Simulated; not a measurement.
# How long does CCSD(T) take for C5H6OS?

C5H6OS (SMILES C=CC=C(S)C=O) has 13 atoms, and is taken here as neutral and with spin multiplicity 1. A run at the CCSD(T)/def2-SVP level (132 basis functions) needed 38 s, on 2 threads of an Arm Neoverse V2. Every run below took under a minute.

Neighbour distances include: C–S 1.75 Å, C–O 1.21 Å, C–C 1.34 to 1.48 Å, S–H 1.36 Å. Single points, run with an electronic-structure code. Hardware for each run: 2 threads of an Arm Neoverse V2.
- PBE0 (def2-SVPD, 198 functions; also forces): 9.6 s; energy −666.76124 hartree, HOMO–LUMO gap 4.12 eV, dipole 3.21 D
- MP2 (def2-TZVPP, 312 functions; 11 frozen orbitals): 16 s; energy −666.49783 hartree, correlation energy −1.20191 hartree
- CCSD(T) (def2-SVP, 132 functions; 11 frozen orbitals): 38 s; energy −665.91689 hartree, correlation energy −1.06514 hartree

No ratio to PBE0/def2-SVPD is drawn for MP2/def2-TZVPP or CCSD(T)/def2-SVP, since the runs differ in settings.

Another geometry was used too. Neighbour distances include: C–S 1.76 Å, C–O 1.20 Å, C–C 1.33 to 1.46 Å, S–H 1.34 Å. Single point, run with an electronic-structure code. Settings: def2-SVP (132 functions); no search from other starts. r²SCAN-D4 took 3.3 s on 2 threads of an Arm Neoverse V2. Result: energy −667.00513 hartree, HOMO–LUMO gap 2.55 eV.

The CCSD(T)/def2-SVP run was launched with `dft run input.yaml --threads 2 --pin off --max-ram 5220MiB --events-out events.jsonl --progress --plain --runs-dir runs`.

Times are wall-clock times, each measured once on a host shared with other jobs, which makes it rough. The program was a development build of December 2026, and later builds may differ in speed. Unless noted, its times include a search for a lower state from other starts. Results belong to these settings; their convergence is not shown here.
